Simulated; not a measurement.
# What PBEsol and HSE06 cost for LaTlSe2

The system is a crystal of composition LaTlSe2. A run at the HSE06 level (4 atoms, 4×4×2 k mesh) needed 42 s, on 4 threads of an Intel Xeon Platinum 8259CL (Cascade Lake). Every run below took under a minute.

Cell: 4 atoms, space group P4/mmm, edges of 4.428, 4.428 and 6.160 Å, angles of 90°, 30.20 Å³ per atom. Single points with forces and stress, run with an electronic-structure code. Settings: plane waves to 420 eV with PAW; no spin polarisation. Each one ran with 4 threads of an Intel Xeon Platinum 8259CL (Cascade Lake).

| Method | k mesh | Gap (eV) | Pressure (GPa) | Wall time | Notes |
| --- | --- | --- | --- | --- | --- |
| PBEsol | 4×4×4 | none | −2.3 | 2.2 s |  |
| HSE06 | 4×4×2 | none | 0.5 | 42 s | also fields on a grid |

No ratio is drawn from the two times, since the runs differ in settings.

The HSE06 run was launched with `dft run input.yaml --threads 4 --pin off --max-ram 3686MiB --backend cpu --events-out ev --progress --plain --runs-dir out`.

Times are wall-clock times, each measured once on a host shared with other jobs, which makes it rough. The times of the program are those of a development build of December 2026. The 4×4×2 mesh is coarse, and a denser one would cost more. Results belong to these settings; their convergence is not shown here.
